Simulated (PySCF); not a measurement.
Timings for C4H8AsNSi: WP04 and PBE0

C4H8AsNSi (SMILES [AsH2][SiH2]n1cccc1) has 15 atoms, and is taken here as neutral and with spin multiplicity 1. An NMR calculation at the PBE0/pcSseg-1 level (190 basis functions) finished in 28 s in PySCF, on 1 thread of an Arm Neoverse V1.

Neighbour distances include: Si–As 2.37 Å, Si–N 1.77 Å, C–N 1.38 Å, C–C 1.37 to 1.42 Å. NMR calculations, run with PySCF 2.14.0 (with in-house routines). Settings: pcSseg-1 (190 functions); density fitting. Each one ran with 1 thread of an Arm Neoverse V1.

Method  Mean C shielding (ppm)  Mean H shielding (ppm)  HOMO–LUMO gap (eV)  Wall time  Notes
PBE0    60.9                    25.86                   6.50                28 s       continuum solvent, dichloromethane
WP04    48.5                    26.77                   5.41                27 s

No cost ratio is given, since the runs differ in settings.

Times are wall-clock times, each measured once on a shared host, where other jobs can slow it. Results belong to these settings; their convergence is not shown here.
